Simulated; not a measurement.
# The cost of calculations on KHgAs

The system is a crystal of composition KHgAs. A relaxation of cell and atoms at the r²SCAN level (6 atoms, 9×9×4 k mesh) took 5.6 min, on 1 thread of an Arm Neoverse N1.

Starting cell: 6 atoms, space group P6_3/mmc, edges of 4.506, 4.506 and 9.976 Å, angles of 90°, 90° and 120°, 29.24 Å³ per atom. Relaxation of cell and atoms, computed with an electronic-structure code. Further output: fields on a grid. Settings: plane waves to 500 eV with PAW; a 9×9×4 k mesh; no spin polarisation. r²SCAN took 5.6 min on 1 thread of an Arm Neoverse N1. Result: relaxed volume 29.83 Å³/atom, no gap.

Starting cell: 6 atoms, space group P6_3/mmc, edges of 4.568, 4.568 and 9.972 Å, angles of 90°, 90° and 120°, 30.03 Å³ per atom. Relaxation of cell and atoms, computed with an electronic-structure code. Settings: plane waves to 420 eV with PAW; a 9×9×4 k mesh; no spin polarisation. PBE took 1.7 min on 1 thread of an Arm Neoverse V1. Result: relaxed volume 31.43 Å³/atom, no gap.

The r²SCAN run was launched with `dft run input.yaml --threads 1 --pin off --max-ram 2560MiB --backend cpu --events-out ev --progress --plain --runs-dir out`.

Times are wall-clock times, each measured once on a host shared with other jobs, which makes it rough. The program was a development build of December 2026, and later builds may differ in speed. Results belong to these settings; their convergence is not shown here.
